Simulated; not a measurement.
# How long does MP2 take for Zr2Se4?

Zr2Se4 has 6 atoms, and is taken here as neutral and with spin multiplicity 5, which need not be its ground state. A run at the MP2/def2-TZVP level (272 basis functions) took 57 s, on 4 threads of an Arm Neoverse V2, building on an earlier run.

Neighbour distances: Zr–Zr 2.74 Å, Zr–Se 2.59 to 2.67 Å. Single points, run with an electronic-structure code. Settings: def2-TZVP (272 functions); unrestricted; no search from other starts; core potential; started from an earlier run. Each run used 4 threads of an Arm Neoverse V2.

| Method | Energy (hartree) | Correlation energy (hartree) | Wall time | Notes |
| --- | --- | --- | --- | --- |
| BLYP-D4 | −9700.65413 | – | 49 s |  |
| PBE-D4 | −9699.15058 | – | 46 s |  |
| r²SCAN-D4 | −9700.55147 | – | 2.4 min |  |
| PBE0-D4 | −9699.39076 | – | 76 s |  |
| MP2 | −9694.29146 | −1.62549 | 57 s | 36 frozen orbitals |

No ratio to PBE-D4 is drawn for r²SCAN-D4, PBE0-D4 or MP2, because of a start from an earlier run.

The MP2 run was launched with `dft run in.yaml --threads 4 --pin off --events-out ev --progress --plain --max-ram 8704MiB`.

Times are wall-clock times, each measured once on a host shared with other jobs, which makes it rough. The program was a development build of December 2026, and later builds may differ in speed. The results hold for the settings shown, and need not be converged.
